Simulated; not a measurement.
# The cost of calculations on CH6OS2Si

CH6OS2Si (SMILES OC([SiH3])(S)S) has 11 atoms, and is taken here as neutral and with spin multiplicity 1. A run at the CCSD(T)/def2-TZVPP level (272 basis functions) finished in 58 s, on 4 threads of an Intel Xeon 6975P-C (Granite Rapids). Every run below took under a minute.

Neighbour distances include: C–S 1.80 to 1.82 Å, Si–C 1.92 Å, C–O 1.41 Å, S–H 1.35 Å. Single points, computed with an electronic-structure code. Each run used 4 threads of an Intel Xeon 6975P-C (Granite Rapids).

| Method | Basis | Energy (hartree) | Correlation energy (hartree) | HOMO–LUMO gap (eV) | Dipole (D) | Wall time | Notes |
| --- | --- | --- | --- | --- | --- | --- | --- |
| LDA | def2-TZVPP (272 functions) | −1198.05240 | – | 4.07 | – | 1.7 s |  |
| revPBE-D4 | def2-TZVPP (272 functions) | −1202.66470 | – | 4.23 | – | 2.1 s |  |
| B97M-V | def2-TZVPP (272 functions) | −1202.57236 | – | 4.72 | – | 6.0 s |  |
| r²SCAN-D4 | def2-TZVPP (272 functions) | −1202.73476 | – | 4.66 | 1.20 | 4.0 s | also forces |
| HSE06-D4 | def2-TZVPP (272 functions) | −1202.32697 | – | 5.56 | – | 3.5 s |  |
| PBE0-D4 | def2-TZVPP (272 functions) | −1202.35478 | – | 6.34 | – | 3.5 s |  |
| r²SCANh-D4 | def2-TZVPP (272 functions) | −1202.72260 | – | 5.46 | – | 4.6 s |  |
| B2PLYP | def2-TZVPP (272 functions) | −1202.40994 | – | – | – | 5.5 s | 17 frozen orbitals |
| MP2 | def2-QZVPP (504 functions) | −1201.27726 | −0.97142 | – | – | 19 s | 17 frozen orbitals |
| RPA@PBE | def2-TZVPP (272 functions) | −1201.70742 | −1.51013 | – | – | 4.3 s | 17 frozen orbitals |
| CCSD(T) | def2-TZVPP (272 functions) | −1201.26798 | −0.99917 | – | – | 58 s | 17 frozen orbitals |

On like hardware and at like settings, B2PLYP/def2-TZVPP took about 3.3 times as long as LDA/def2-TZVPP, RPA@PBE/def2-TZVPP about 2.6 times and CCSD(T)/def2-TZVPP about 35 times. No ratio to LDA/def2-TZVPP is drawn for r²SCAN-D4/def2-TZVPP or MP2/def2-QZVPP, since the runs differ in settings.

The CCSD(T)/def2-TZVPP run was launched with `dft run in.yaml --threads 4 --pin off --events-out ev --progress --plain --max-ram 10444MiB`.

Each time is the wall time of a single run on a host shared with other jobs, which makes it rough. The times of the program are those of a development build of December 2026. Unless noted, its times include a search for a lower state from other starts. Results belong to these settings; their convergence is not shown here.
